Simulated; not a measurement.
# Timings for LiBa4W2N7: PBE and r²SCAN

The system is a periodic cell of composition LiBa4W2N7. A run at the r²SCAN level (56 atoms, 3×5×2 k mesh) needed 4.8 min, on 4 threads of an Arm Neoverse V1. Every run below took under ten minutes.

Starting cell: 56 atoms, space group P2/c, edges of 10.424, 6.444 and 17.266 Å, angles of 90°, 117.4° and 90°, 18.39 Å³ per atom. Relaxation of the atoms, run with an electronic-structure code. Further output: populations and field gradients. Settings: plane waves to 420 eV with PAW; a 3×5×2 k mesh; no spin polarisation. PBE took 9.5 min on 4 threads of an Arm Neoverse V1. Result: gap 2.08 eV.

Cell: 56 atoms, space group P2/c, edges of 10.424, 6.444 and 17.266 Å, angles of 90°, 117.4° and 90°, 18.39 Å³ per atom. Single point with forces, stress, populations, fields on a grid and field gradients, computed with an electronic-structure code. Settings: plane waves to 500 eV with PAW; a 3×5×2 k mesh; no spin polarisation. r²SCAN took 4.8 min on 4 threads of an Arm Neoverse V1. Result: gap 2.39 eV, pressure −0.2 GPa, largest force 0.488 eV/Å.

The r²SCAN run was launched with `dft run input.yaml --threads 4 --pin off --max-ram 8192MiB --backend cpu --events-out ev --progress --plain --runs-dir out`.

Each time is the wall time of a single run on a host shared with other jobs, which makes it rough. The times of the program are those of a development build of December 2026. Gaps are read on the k mesh, which can miss the band edges. Results belong to these settings; their convergence is not shown here.
